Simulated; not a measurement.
# How long does CCSD(T) take for C4H2BrFS?

C4H2BrFS (SMILES Fc1sccc1Br) has 9 atoms, and is taken here as neutral and with spin multiplicity 1. A run at the CCSD(T)/def2-SVP level (130 basis functions) finished in 76 s, on 2 threads of an Intel Xeon at 2.5 GHz (Skylake/Cascade Lake). Every run below took under five minutes.

Neighbour distances include: C–Br 1.89 Å, C–S 1.74 Å, C–F 1.32 Å, C–C 1.37 to 1.43 Å. Single points, run with an electronic-structure code. Each one ran with 2 threads of an Intel Xeon at 2.5 GHz (Skylake/Cascade Lake).
- MP2 (def2-TZVPP, 273 functions; 19 frozen orbitals): 39 s; energy −3223.41001 hartree, correlation energy −1.32145 hartree
- CCSD(T) (def2-SVP, 130 functions; 19 frozen orbitals): 76 s; energy −3222.46232 hartree, correlation energy −1.12833 hartree

No ratio is drawn from the two times, since the runs differ in settings.

Another geometry was used too. Neighbour distances include: C–Br 1.89 Å, C–S 1.72 to 1.73 Å, C–F 1.33 Å, C–C 1.35 to 1.42 Å. Single point, run with an electronic-structure code. Settings: def2-SVP (130 functions); no search from other starts. r²SCAN-D4 took 6.6 s on 2 threads of an Intel Xeon at 2.5 GHz (Skylake/Cascade Lake). Result: energy −3224.99941 hartree, HOMO–LUMO gap 4.60 eV.

The CCSD(T)/def2-SVP run was launched with `dft run input.yaml --threads 2 --pin off --max-ram 5220MiB --events-out events.jsonl --progress --plain --runs-dir runs`.

Each time is the wall time of a single run on a shared host, where other jobs can slow it. The program was a development build of December 2026, and later builds may differ in speed. Unless noted, its times include a search for a lower state from other starts. The results hold for the settings shown, and need not be converged.
